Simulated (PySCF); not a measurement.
Timings for C7H4F2O: ωB97X-D and PBE0

C7H4F2O (SMILES C#Cc1occc1C(F)F) has 14 atoms, and is taken here as neutral and with spin multiplicity 1. A TDDFT calculation at the PBE0/def2-SVPD level (241 basis functions) took 50 s in PySCF, on 1 thread of an Arm Neoverse V1.

Neighbour distances: C–F 1.36 Å, C–O 1.34 to 1.35 Å, C–C 1.20 to 1.49 Å, C–H 1.05 to 1.10 Å. TDDFT calculations with polarisability, computed with PySCF 2.14.0 (with in-house routines). Settings: def2-SVPD (241 functions); density fitting. Each one ran with 1 thread of an Arm Neoverse V1.

Method   Lowest singlet excitation (eV)  HOMO–LUMO gap (eV)  Wall time  Notes
PBE0     5.10                            5.62                50 s       6 singlets and 2 triplets
ωB97X-D  5.17                            9.06                48 s       3 singlets and 2 triplets

No ratio is drawn from the two times, since the runs differ in settings.

Times are wall-clock times, each measured once on a host shared with other jobs, which makes it rough. Results belong to these settings; their convergence is not shown here.
